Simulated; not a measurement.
CH7BFGaSi at 11 levels of theory: results, times and hardware

CH7BFGaSi (SMILES F[B]([GaH2])C[SiH3]) has 12 atoms, and is taken here as neutral and with spin multiplicity 1. A run at the CCSD(T)/def2-TZVPP level (281 basis functions) finished in 6.0 min, on 4 threads of an Arm Neoverse V2.

Neighbour distances include: Ga–B 2.12 Å, Si–C 1.89 Å, B–F 1.34 Å, B–C 1.55 Å. Single points, computed with an electronic-structure code. Hardware for each run: 4 threads of an Arm Neoverse V2.

Method     Basis                       Energy (hartree)  Correlation energy (hartree)  HOMO–LUMO gap (eV)  Dipole (D)  Wall time  Notes
LDA        def2-TZVPP (281 functions)  −2375.93756       –                             3.31                –           1.6 s
BLYP-D4    def2-TZVPP (281 functions)  −2381.49628       –                             3.43                –           3.0 s
B97M-V     def2-TZVPP (281 functions)  −2381.00148       –                             3.86                –           13 s
r²SCAN-D4  def2-TZVPP (281 functions)  −2381.34210       –                             3.98                1.50        7.0 s      also forces
HSE06-D4   def2-TZVPP (281 functions)  −2380.89305       –                             4.71                –           4.7 s
LC-ωPBE    def2-TZVPP (281 functions)  −2381.02368       –                             10.23               –           3.6 s
PBE0-D4    def2-TZVPP (281 functions)  −2380.90976       –                             5.48                –           4.3 s
B2PLYP     def2-TZVPP (281 functions)  −2380.85469       –                             –                   –           8.0 s      17 frozen orbitals
MP2        def2-QZVPP (540 functions)  −2379.59420       −1.17570                      –                   –           33 s       17 frozen orbitals
RPA@PBE    def2-TZVPP (281 functions)  −2379.75257       −1.47156                      –                   –           7.5 s      17 frozen orbitals
CCSD(T)    def2-TZVPP (281 functions)  −2379.31810       −0.95648                      –                   –           6.0 min    17 frozen orbitals

With matching settings and hardware, B2PLYP/def2-TZVPP took about 4.9 times as long as LDA/def2-TZVPP, RPA@PBE/def2-TZVPP about 4.6 times and CCSD(T)/def2-TZVPP about 220 times. No ratio to LDA/def2-TZVPP is drawn for r²SCAN-D4/def2-TZVPP or MP2/def2-QZVPP, since the runs differ in settings.

The CCSD(T)/def2-TZVPP run was launched with:
    dft run in.yaml --threads 4 --pin off --events-out ev --progress --plain --max-ram 10444MiB

Times are wall-clock times, each measured once on a host shared with other jobs, which makes it rough. The times of the program are those of a development build of December 2026. Unless noted, its times include a search for a lower state from other starts. Results belong to these settings; their convergence is not shown here.
